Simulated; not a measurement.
What HF and B3LYP cost for CH6OSn

CH6OSn has 9 atoms, and is taken here as neutral and with spin multiplicity 1. A geometry optimisation at the B3LYP-D4/def2-SVP level (84 basis functions) finished in 21 s, on 2 threads of an Intel Xeon 6975P-C (Granite Rapids). Every run below took under a minute.

Neighbour distances at the start: Sn–C 2.22 Å, Sn–H 1.80 Å, O–H 0.97 to 0.99 Å, C–H 1.10 Å. No bond of normal length joins CH4Sn and H2O, which come within 2.95 Å. Geometry optimisation, run with an electronic-structure code. Settings: def2-SVP (84 functions); core potential. B3LYP-D4 took 21 s on 2 threads of an Intel Xeon 6975P-C (Granite Rapids). Result: energy −331.21326 hartree, dipole 3.35 D.

Neighbour distances at the start: Sn–C 2.21 Å, Sn–H 1.77 Å, O–H 0.95 to 0.97 Å, C–H 1.09 Å. No bond of normal length joins CH4Sn and H2O, which come within 2.95 Å. Geometry optimisation, computed with an electronic-structure code. Settings: def2-SVP (84 functions); core potential. HF took 39 s on 1 thread of an Arm Neoverse V1. Result: energy −329.45937 hartree, dipole 3.81 D.

The B3LYP-D4 run was launched with:
    dft run input.yaml --threads 2 --pin off --max-ram 3072MiB --backend cpu --events-out ev --progress --plain --runs-dir out

Each time is the wall time of a single run on a shared host, where other jobs can slow it. The program was a development build of December 2026, and later builds may differ in speed. Unless noted, its times include a search for a lower state from other starts. The results hold for the settings shown, and need not be converged.
